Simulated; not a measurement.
What PBE and CCSD(T) cost for Cs3I2

Cs3I2 has 5 atoms, and is taken here as neutral and with spin multiplicity 2. A run at the CCSD(T)/def2-SVP level (124 basis functions) finished in 3.1 min, on 4 threads of an Arm Neoverse V2, building on an earlier run.

Neighbour distances: Cs–Cs 5.03 to 5.47 Å, Cs–I 3.60 to 3.73 Å. Single points, run with an electronic-structure code. Settings: unrestricted; no search from other starts; core potential; started from an earlier run. Hardware for each run: 4 threads of an Arm Neoverse V2.

Method      Basis                      Energy (hartree)  Correlation energy (hartree)  Dipole (D)  Wall time  Notes
PBE-D4      def2-TZVP (187 functions)  −656.10206        –                             3.37        9.0 s      also forces
r²SCAN-D4   def2-TZVP (187 functions)  −656.37462        –                             –           20 s
PBE0-D4     def2-TZVP (187 functions)  −656.13870        –                             –           13 s
r²SCANh-D4  def2-TZVP (187 functions)  −656.33532        –                             –           24 s
ωB97X-V     def2-TZVP (187 functions)  −656.05116        –                             –           42 s
PBE-QIDH    def2-TZVP (187 functions)  −655.65151        –                             –           20 s       8 frozen orbitals
MP2         def2-TZVP (187 functions)  −654.46310        −1.32046                      –           6.5 s      8 frozen orbitals
CCSD(T)     def2-SVP (124 functions)   −653.52466        −0.39722                      –           3.1 min    8 frozen orbitals

No ratio to PBE-D4/def2-TZVP is drawn for the higher levels, since the runs differ in settings.

The CCSD(T)/def2-SVP run was launched with:
    dft run in.yaml --threads 4 --pin off --events-out ev --progress --plain --max-ram 4787MiB

Each time is the wall time of a single run on a shared host, where other jobs can slow it. The times of the program are those of a development build of December 2026. Results belong to these settings; their convergence is not shown here.
